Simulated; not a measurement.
CH2FOTe: results and run times by method

CH2FOTe (SMILES O=C(F)[TeH2+]) has 6 atoms, and is taken here with a charge of +1 and with spin multiplicity 1. A run at the r²SCAN-D4/def2-SVP level (78 basis functions) needed 4.5 s, on 1 thread of an Intel Xeon at 2.5 GHz (Skylake/Cascade Lake). Every run below took under ten seconds.

Neighbour distances: C–Te 2.32 Å, C–F 1.29 Å, C–O 1.15 Å, Te–H 1.63 Å. Single points, run with an electronic-structure code. Each one ran with 1 thread of an Intel Xeon at 2.5 GHz (Skylake/Cascade Lake).

Method     Basis                    Energy (hartree)  Wall time  Notes
r²SCAN-D4  def2-SVP (78 functions)  −481.89346        4.5 s      no search from other starts; core potential
HF         STO-3G (44 functions)    −6757.30005       1.9 s

No cost ratio is given, since the runs differ in settings.

The r²SCAN-D4/def2-SVP run was launched with:
    dft run input.yaml --threads 1 --pin off --max-ram 2610MiB --events-out events.jsonl --progress --plain --runs-dir runs

Each time is the wall time of a single run on a shared host, where other jobs can slow it. The times of the program are those of a development build of December 2026. Unless noted, its times include a search for a lower state from other starts. Results belong to these settings; their convergence is not shown here.
